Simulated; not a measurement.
# What PBE and CCSD(T) cost for Sn2Bi

Sn2Bi has 3 atoms, and is taken here as neutral and with spin multiplicity 2. A run at the CCSD(T)/def2-SVP level (78 basis functions) took 10 s, on 2 threads of an Arm Neoverse V2, building on an earlier run. Every run below took under five minutes.

Neighbour distances: Sn–Bi 2.83 Å, Sn–Sn 3.00 Å. Single points, run with an electronic-structure code. Settings: unrestricted; no search from other starts; core potential; started from an earlier run. Each run used 2 threads of an Arm Neoverse V2.

| Method | Basis | Energy (hartree) | Correlation energy (hartree) | Dipole (D) | Wall time | Notes |
| --- | --- | --- | --- | --- | --- | --- |
| PBE-D4 | def2-TZVP (150 functions) | −643.35469 | – | – | 4.0 s |  |
| revPBE-D4 | def2-TZVP (150 functions) | −643.50107 | – | – | 4.2 s |  |
| r²SCAN-D4 | def2-TZVP (150 functions) | −643.57709 | – | – | 13 s |  |
| CAM-B3LYP-D4 | def2-TZVP (150 functions) | −643.24216 | – | – | 13 s |  |
| PBE0-D4 | def2-TZVP (150 functions) | −643.33503 | – | 0.49 | 8.5 s | also forces |
| ωB97M-V | def2-TZVP (150 functions) | −643.14061 | – | – | 71 s |  |
| B2PLYP | def2-TZVP (150 functions) | −642.67597 | – | – | 12 s | 12 frozen orbitals |
| MP2 | def2-TZVP (150 functions) | −641.35908 | −1.02351 | – | 8.0 s | 12 frozen orbitals |
| RPA@PBE | def2-TZVP (150 functions) | −641.61980 | −1.33461 | – | 11 s | 12 frozen orbitals |
| CCSD(T) | def2-SVP (78 functions) | −640.63826 | −0.31958 | – | 10 s | 12 frozen orbitals |

No ratio to PBE-D4/def2-TZVP is drawn for the higher levels, because of different settings or a start from an earlier run. ⟨S²⟩ of the unrestricted determinant reaches 1.17, against 0.75 for a pure spin state.

The CCSD(T)/def2-SVP run was launched with `dft run in.yaml --threads 2 --pin off --events-out ev --progress --plain --max-ram 4352MiB`.

Each time is the wall time of a single run on a host shared with other jobs, which makes it rough. The times of the program are those of a development build of December 2026. The results hold for the settings shown, and need not be converged.
